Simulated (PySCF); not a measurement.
# The cost of calculations on C3H3P

C3H3P (SMILES C=CC#P) has 7 atoms, and is taken here as neutral and with spin multiplicity 1. A run at the B3LYP-D3(op)/x2c-TZVPall level (148 basis functions) took 50 s in PySCF, on 1 thread of an Intel Xeon at 2.5 GHz (Skylake/Cascade Lake).

Neighbour distances: C–P 1.56 Å, C–C 1.33 to 1.39 Å, C–H 1.08 to 1.09 Å. The geometry need not be a minimum. Single points, computed with PySCF 2.14.0. Hardware for each run: 1 thread of an Intel Xeon at 2.5 GHz (Skylake/Cascade Lake).
- HF (4-31G, 46 functions; density fitting with cc-pvdz-jkfit): 1.9 s; energy −455.43183 hartree, HOMO–LUMO gap 10.59 eV, dipole 1.68 D
- B3LYP-D3(op) (x2c-TZVPall, 148 functions; sfX2C): 50 s; energy −458.35312 hartree, HOMO–LUMO gap 4.54 eV, dipole 1.29 D

No ratio is drawn from the two times, since the runs differ in settings.

The B3LYP-D3(op)/x2c-TZVPall run was launched with `OMP_NUM_THREADS=1 python job.py`.

Each time is the wall time of a single run on a shared host, where other jobs can slow it. The results hold for the settings shown, and need not be converged.
